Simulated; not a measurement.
# What PBE and CCSD(T) cost for CH4BSi

CH4BSi has 7 atoms, and is taken here with a charge of −1 and with spin multiplicity 1. A run at the CCSD(T)/def2-TZVPPD level (190 basis functions) took 25 s, on 2 threads of an Arm Neoverse V2.

Neighbour distances include: Si–C 1.82 Å, B–Si 1.95 Å, B–C 1.43 Å, Si–H 1.52 Å. Single points, run with an electronic-structure code. Settings: def2-TZVPPD (190 functions). Hardware for each run: 2 threads of an Arm Neoverse V2.

| Method | Energy (hartree) | Correlation energy (hartree) | HOMO–LUMO gap (eV) | Wall time | Notes |
| --- | --- | --- | --- | --- | --- |
| PBE-D4 | −354.60922 | – | – | 1.8 s |  |
| r²SCAN-D4 | −354.78352 | – | – | 3.5 s |  |
| B3LYP-D4 | −354.89013 | – | – | 2.5 s |  |
| PBE0-D4 | −354.64629 | – | 4.61 | 1.9 s |  |
| ωB97M-V | −354.79018 | – | – | 7.5 s |  |
| CCSD(T) | −354.24262 | −0.46831 | – | 25 s | 7 frozen orbitals |

On like hardware and at like settings, r²SCAN-D4 took about 2.0 times as long as PBE-D4, ωB97M-V about 4.3 times and CCSD(T) about 14 times.

The CCSD(T) run was launched with `dft run in.yaml --threads 2 --pin off --events-out ev --progress --plain --max-ram 4352MiB`.

Times are wall-clock times, each measured once on a host shared with other jobs, which makes it rough. The times of the program are those of a development build of December 2026. Unless noted, its times include a search for a lower state from other starts. Results belong to these settings; their convergence is not shown here.
